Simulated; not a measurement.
# What HF and r²SCAN cost for AlSiNH5Cl3

AlSiNH5Cl3 (SMILES [Cl][AlH2-][NH2+][SiH](Cl)Cl) has 11 atoms, and is taken here as neutral and with spin multiplicity 1. A run at the r²SCAN-D4/def2-SVP level (129 basis functions) took 1.7 s, on 2 threads of an Intel Xeon 6975P-C (Granite Rapids). Every run below took under ten seconds.

Neighbour distances include: Si–Cl 1.99 to 2.02 Å, Al–Cl 2.04 Å, Si–N 1.78 Å, Al–N 2.12 Å. Single points, run with an electronic-structure code. Each one ran with 2 threads of an Intel Xeon 6975P-C (Granite Rapids).
- r²SCAN-D4 (def2-SVP, 129 functions; no search from other starts): 1.7 s; energy −1969.68430 hartree
- HF (STO-3G, 55 functions): 0.24 s; energy −1945.25715 hartree

No ratio is drawn from the two times, since the runs differ in settings.

The r²SCAN-D4/def2-SVP run was launched with `dft run input.yaml --threads 2 --pin off --max-ram 4350MiB --events-out events.jsonl --progress --plain --runs-dir runs`.

Times are wall-clock times, each measured once on a host shared with other jobs, which makes it rough. The program was a development build of December 2026, and later builds may differ in speed. Unless noted, its times include a search for a lower state from other starts. The results hold for the settings shown, and need not be converged.
